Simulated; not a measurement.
# Mo16CuS32: results and run times by method

The system is a slab of composition Mo16CuS32. A run at the HSE06 level (49 atoms, 1×1×1 k mesh) took 67 s, on one NVIDIA GB300 GPU and 8 threads of an Arm Neoverse V2.

Cell: 49 atoms, edges of 12.562, 12.562 and 18.000 Å, angles of 90°, 90° and 120°. Single point with forces, populations and analysis of states, run with an electronic-structure code. Settings: plane waves to 420 eV with PAW; a 1×1×1 k mesh; spin-polarised. HSE06 took 67 s on one NVIDIA GB300 GPU and 8 threads of an Arm Neoverse V2. Result: largest force 0.666 eV/Å.

At one k point in this cell, the results of HSE06 may be off. The forces show that the atoms are well away from equilibrium.

Starting cell: 49 atoms, edges of 12.562, 12.562 and 18.000 Å, angles of 90°, 90° and 120°. Its atoms' positions may differ from those above. Relaxation of the atoms, computed with an electronic-structure code. Further output: populations. Settings: plane waves to 420 eV with PAW; a 1×1×1 k mesh; spin-polarised. PBEsol took 11 s on one NVIDIA GB300 GPU and 8 threads of an Arm Neoverse V2. Result: gap 0.40 eV, net moment 1.00 μB.

The HSE06 run was launched with `dft run in.yaml --threads 8 --pin off --max-ram 118750MiB --runs-dir r --events-out ev --progress --plain --backend cuda --devices 0,`.

Times are wall-clock times, each measured once on a shared host, where other jobs can slow it. Other jobs may have used the GPU too. The program was a development build of December 2026, and later builds may differ in speed. With spin, its times can include a search for a lower state. Gaps lie between the cell's highest filled and lowest empty level on the k mesh. Results belong to these settings; their convergence is not shown here.
